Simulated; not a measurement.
# PbGe3S4 at 2 levels of theory: results, times and hardware

The system is a crystal of composition PbGe3S4. A run at the r²SCAN level (8 atoms, 6×6×6 k mesh) took 9.5 s, on 2 threads of an Intel Xeon Platinum 8488C (Sapphire Rapids).

Cell: 8 atoms, space group Pm-3m, edges of 5.579 Å, angles of 90°, 21.70 Å³ per atom. Single points with forces, stress and bands on a path, run with an electronic-structure code. Settings: a 6×6×6 k mesh; no spin polarisation. Each run used 2 threads of an Intel Xeon Platinum 8488C (Sapphire Rapids).

| Method | Basis | Gap (eV) | Pressure (GPa) | Wall time |
| --- | --- | --- | --- | --- |
| PBE | PAW, 420 eV | none | 1.3 | 4.7 s |
| r²SCAN | PAW, 500 eV | none | 0.1 | 9.5 s |

No cost ratio is given, since the runs differ in settings.

The r²SCAN run was launched with `dft run input.yaml --threads 2 --pin off --max-ram 3686MiB --backend cpu --events-out ev --progress --plain --runs-dir out`.

Each time is the wall time of a single run on a shared host, where other jobs can slow it. The times of the program are those of a development build of December 2026. Results belong to these settings; their convergence is not shown here.
